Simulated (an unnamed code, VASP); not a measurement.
# BaHfO3: results and run times by method

The system is a periodic cell of composition BaHfO3. A run at the HSE06 level (40 atoms, 1×1×1 k mesh) finished in 1.9 min in the unnamed code, on 7 threads of an Arm Neoverse V2.

Cell: 40 atoms, space group Pm-3m, edges of 8.315 Å, angles of 90°, 14.37 Å³ per atom. Single points with forces, populations and analysis of states, run with the unnamed code. Settings: no spin polarisation.

| Method | Basis | k mesh | Gap (eV) | Wall time | Hardware | Notes |
| --- | --- | --- | --- | --- | --- | --- |
| PBE | PAW, 420 eV | 1×1×1 shifted | 4.51 | 26 s | 2 threads, AMD EPYC 7R13 (Zen 3) | symmetry off |
| r²SCAN | PAW, 500 eV | 1×1×1 | 4.05 | 7.4 s | 7 threads, Arm Neoverse V2 |  |
| HSE06 | PAW, 420 eV | 1×1×1 | 5.06 | 1.9 min | 7 threads, Arm Neoverse V2 |  |
| PBE0 | PAW, 420 eV | 1×1×1 shifted | 6.86 | 24 s | 1 × NVIDIA H100 + 2 threads, AMD EPYC 7R13 (Zen 3) | symmetry off |

No ratio to PBE is drawn for r²SCAN, HSE06 or PBE0, since the runs differ in hardware or settings. From PBE to PBE0 the gap goes from 4.51 to 6.86 eV.

The cell is the same as above. Single points, computed with VASP 6.6.1. Settings: no spin polarisation.

| Method | Basis | k mesh | Gap (eV) | Pressure (GPa) | Hardware | Notes |
| --- | --- | --- | --- | --- | --- | --- |
| LDA | PAW (Ba_sv, Hf_pv, O), 600 eV | 1×1×1 shifted | 4.28 | −4.7 | 1 MPI rank, virtual AMD Turin | symmetry off; also fields on a grid |
| r²SCAN | PAW (Ba_sv, Hf_pv, O), 520 eV | 1×1×1 | 3.95 | 3.8 | 1 MPI rank, Intel Xeon Platinum 8488C (Sapphire Rapids) |  |
| HSE06 | PAW (Ba_sv, Hf_pv, O), 520 eV | 1×1×1 | 4.95 | 2.6 | 1 × NVIDIA H100 + 1 MPI rank, AMD EPYC 7R13 (Zen 3) | PRECFOCK = Fast |

Each step of the HSE06 (VASP) run was launched with `mpirun -np 1 vasp_gam > vasp.out`.

Each time is the wall time of a single run on a host shared with other jobs, which makes it rough. Other jobs may have used the GPU too. The unnamed code was a development build of December 2026, and later builds may differ in speed. Gaps are read on the k mesh, which can miss the band edges. The 1×1×1 mesh is coarse, and a denser one would cost more. Results belong to these settings; their convergence is not shown here.
